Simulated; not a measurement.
Al2H3O at 6 levels of theory: results, times and hardware

Al2H3O has 6 atoms, and is taken here as neutral and with spin multiplicity 2. A run at the CCSD(T)/def2-TZVPP level (157 basis functions) took 40 s, on 2 threads of an Intel Xeon Platinum 8259CL (Cascade Lake).

Neighbour distances: Al–Al 2.68 Å, Al–O 1.70 Å, Al–H 1.59 to 1.70 Å, O–H 0.96 Å. Single points, computed with an electronic-structure code. Settings: def2-TZVPP (157 functions); unrestricted. Each run used 2 threads of an Intel Xeon Platinum 8259CL (Cascade Lake).

Method     Energy (hartree)  Correlation energy (hartree)  Wall time  Notes
PBE-D4     −561.57964        –                             3.9 s
r²SCAN-D4  −561.83902        –                             8.0 s
B3LYP-D4   −561.98854        –                             4.6 s
PBE0-D4    −561.62324        –                             4.6 s
ωB97M-V    −561.86529        –                             13 s
CCSD(T)    −560.92619        −0.42401                      40 s       11 frozen orbitals

No ratio to PBE-D4 is drawn for the higher levels, because of different settings or searches for a lower state.

The CCSD(T) run was launched with:
    dft run in.yaml --threads 2 --pin off --events-out ev --progress --plain --max-ram 4352MiB

Each time is the wall time of a single run on a shared host, where other jobs can slow it. The program was a development build of December 2026, and later builds may differ in speed. Unless noted, its times include a search for a lower state from other starts. The results hold for the settings shown, and need not be converged.
